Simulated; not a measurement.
# How long does HSE06 take for Ga32N32?

The system is a supercell of composition Ga32N32. A run at the HSE06 level (64 atoms, 1×1×1 shifted k mesh) finished in 25 s, on one NVIDIA GB300 GPU and 8 threads of an Arm Neoverse V2. Every run below took under a minute.

Cell: 64 atoms, edges of 8.996 Å, angles of 90°, 11.38 Å³ per atom. Single points with forces, populations and analysis of states, computed with an electronic-structure code. Settings: a 1×1×1 shifted k mesh; no spin polarisation; symmetry off. Each run used one NVIDIA GB300 GPU and 8 threads of an Arm Neoverse V2.

| Method | Basis | Gap (eV) | Largest force (eV/Å) | Wall time |
| --- | --- | --- | --- | --- |
| r²SCAN | PAW, 500 eV | 0.47 | 0.630 | 5.0 s |
| HSE06 | PAW, 420 eV | 1.05 | 1.769 | 25 s |

No cost ratio is given, since the runs differ in settings. The forces show that the atoms are well away from equilibrium.

The HSE06 run was launched with `dft run in.yaml --threads 8 --pin off --max-ram 118750MiB --runs-dir r --events-out ev --progress --plain --backend cuda --devices 0,`.

Each time is the wall time of a single run on a host shared with other jobs, which makes it rough. Other jobs may have used the GPU too. The times of the program are those of a development build of December 2026. Gaps lie between the cell's highest filled and lowest empty level on the k mesh. The 1×1×1 mesh is coarse, and a denser one would cost more. The results hold for the settings shown, and need not be converged.
